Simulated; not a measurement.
# ScZr31O64 at 3 levels of theory: results, times and hardware

The system is a supercell of composition ScZr31O64 with a charge of +1 per cell. A run at the HSE06 level (96 atoms, 1×1×1 k mesh) took 8.5 min, on 8 threads of an Arm Neoverse V2, building on an earlier run. Every run below took under ten minutes.

Cell: 96 atoms, edges of 10.241, 10.241 and 10.568 Å, angles of 90°, 11.55 Å³ per atom. Single points with forces, computed with an electronic-structure code. Settings: a 1×1×1 k mesh; spin-polarised; total moment held. Each run used 8 threads of an Arm Neoverse V2.
- PBE (plane waves to 420 eV with PAW (an earlier set); started from an earlier run): 11 s; gap 0.31 eV, largest force 0.025 eV/Å, net moment 2.00 μB
- r²SCAN (plane waves to 500 eV with PAW (an earlier set)): 47 s; gap 0.48 eV, largest force 0.204 eV/Å, net moment 2.00 μB
- HSE06 (plane waves to 420 eV with PAW (an earlier set); started from an earlier run; also populations, field gradients and analysis of states): 8.5 min; gap 1.32 eV, largest force 0.622 eV/Å, net moment 2.00 μB

No ratio to PBE is drawn for r²SCAN or HSE06, since the runs differ in settings. From PBE to HSE06 the gap goes from 0.31 to 1.32 eV. At one k point in this cell, the results of HSE06 may be off.

The HSE06 run was launched with `dft run input.yaml --threads 8 --pin off --max-ram 19783MiB --backend cpu --events-out ev --progress --plain --runs-dir out`.

Times are wall-clock times, each measured once on a shared host, where other jobs can slow it. The times of the program are those of a development build of December 2026. With spin, its times can include a search for a lower state. Gaps lie between the cell's highest filled and lowest empty level on the k mesh. The results hold for the settings shown, and need not be converged.
